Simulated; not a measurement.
# How long does r²SCAN take for MgSnF4?

The system is a crystal of composition MgSnF4. A relaxation of cell and atoms at the r²SCAN+rVV10 level (6 atoms, 6×6×6 k mesh) took 4.7 min, on 2 threads of an Intel Xeon at 2.7 GHz.

Starting cell: 6 atoms, space group I-4, edges of 6.740 Å, angles of 121.1°, 121.1° and 88.1°, 35.46 Å³ per atom. Relaxation of cell and atoms, computed with an electronic-structure code. Further output: fields on a grid. Settings: plane waves to 500 eV with PAW; a 6×6×6 k mesh; no spin polarisation. r²SCAN+rVV10 took 4.7 min on 2 threads of an Intel Xeon at 2.7 GHz. Result: relaxed volume 35.20 Å³/atom, gap 4.66 eV.

Starting cell: 6 atoms, space group P1, edges of 6.764, 6.817 and 6.611 Å, angles of 121.3°, 120.4° and 89.3°, 35.19 Å³ per atom. Relaxation of cell and atoms, run with an electronic-structure code. Further output: fields on a grid. Settings: plane waves to 420 eV with PAW; a 4×4×4 k mesh; no spin polarisation. PBEsol took 12 min on 2 threads of an Intel Xeon at 2.7 GHz. Result: relaxed volume 15.64 Å³/atom, gap 3.68 eV.

The r²SCAN+rVV10 run was launched with `dft run input.yaml --threads 2 --pin off --max-ram 2211MiB --backend cpu --events-out ev --progress --plain --runs-dir out`.

Times are wall-clock times, each measured once on a shared host, where other jobs can slow it. The times of the program are those of a development build of December 2026. Gaps are read on the k mesh, which can miss the band edges. Results belong to these settings; their convergence is not shown here.
